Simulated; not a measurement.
# Timings for PbNHO4: PBE, HSE06 and more

The system is a periodic cell of composition PbNHO4. A run at the HSE06 level (7 atoms, 6×6×4 k mesh) finished in 4.0 min, on 5 threads of an Intel Xeon 6975P-C (Granite Rapids). Every run below took under five minutes.

Cell: 7 atoms, space group P1, edges of 4.204, 4.339 and 6.729 Å, angles of 71.9°, 72.3° and 62.2°, 14.48 Å³ per atom. Single points with forces and stress, run with an electronic-structure code. Settings: no spin polarisation.
- PBE (plane waves to 420 eV with PAW; 4×4×2 mesh): 3.7 s on 1 thread of an Intel Xeon 6975P-C (Granite Rapids); gap 2.96 eV, pressure 0.0 GPa, largest force 0.004 eV/Å
- r²SCAN (plane waves to 500 eV with PAW; 6×6×4 mesh): 23 s on 1 thread of an Intel Xeon 6975P-C (Granite Rapids); gap 3.15 eV, pressure −3.2 GPa, largest force 0.676 eV/Å
- HSE06 (plane waves to 420 eV with PAW; 6×6×4 mesh; also bands on a path, DOS, populations and fields on a grid): 4.0 min on 5 threads of an Intel Xeon 6975P-C (Granite Rapids); gap 4.13 eV, pressure −4.2 GPa, largest force 1.614 eV/Å

No ratio to PBE is drawn for r²SCAN or HSE06, since the runs differ in hardware or settings.

The HSE06 run was launched with `dft run input.yaml --threads 5 --pin off --max-ram 14080MiB --backend cpu --events-out ev --progress --plain --runs-dir out`.

Times are wall-clock times, each measured once on a shared host, where other jobs can slow it. The program was a development build of December 2026, and later builds may differ in speed. Gaps are read on the k mesh, which can miss the band edges. The results hold for the settings shown, and need not be converged.
